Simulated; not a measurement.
# The cost of calculations on InSi15C15

The system is a supercell of composition InSi15C15 with a charge of −2 per cell. A run at the HSE06 level (31 atoms, 1×1×1 shifted k mesh) finished in 47 s, on one NVIDIA H100 GPU and 2 threads of an AMD EPYC 7R13 (Zen 3), building on an earlier run. Every run below took under a minute.

Cell: 31 atoms, edges of 6.188, 6.188 and 10.129 Å, angles of 90°, 90° and 120°, 10.83 Å³ per atom. Single points with forces, computed with an electronic-structure code. Settings: a 1×1×1 shifted k mesh; spin-polarised; total moment held. Each one ran with one NVIDIA H100 GPU and 2 threads of an AMD EPYC 7R13 (Zen 3).

| Method | Basis | Gap (eV) | Largest force (eV/Å) | Net moment (μB) | Wall time | Notes |
| --- | --- | --- | --- | --- | --- | --- |
| PBE | PAW (an earlier set), 550 eV | 0.46 | 0.018 | 1.00 | 19 s |  |
| r²SCAN | PAW (an earlier set), 500 eV | 0.80 | 0.129 | 1.00 | 19 s |  |
| HSE06 | PAW (an earlier set), 420 eV | – | 0.173 | – | 47 s | started from an earlier run; also populations, field gradients and analysis of states |

No ratio to PBE is drawn for r²SCAN or HSE06, since the runs differ in settings. At one k point in this cell, the results of HSE06 may be off.

Times are wall-clock times, each measured once on a shared host, where other jobs can slow it. Other jobs may have used the GPU too. The times of the program are those of a development build of December 2026. With spin, its times can include a search for a lower state. Gaps lie between the cell's highest filled and lowest empty level on the k mesh. The 1×1×1 mesh is coarse, and a denser one would cost more. Results belong to these settings; their convergence is not shown here.
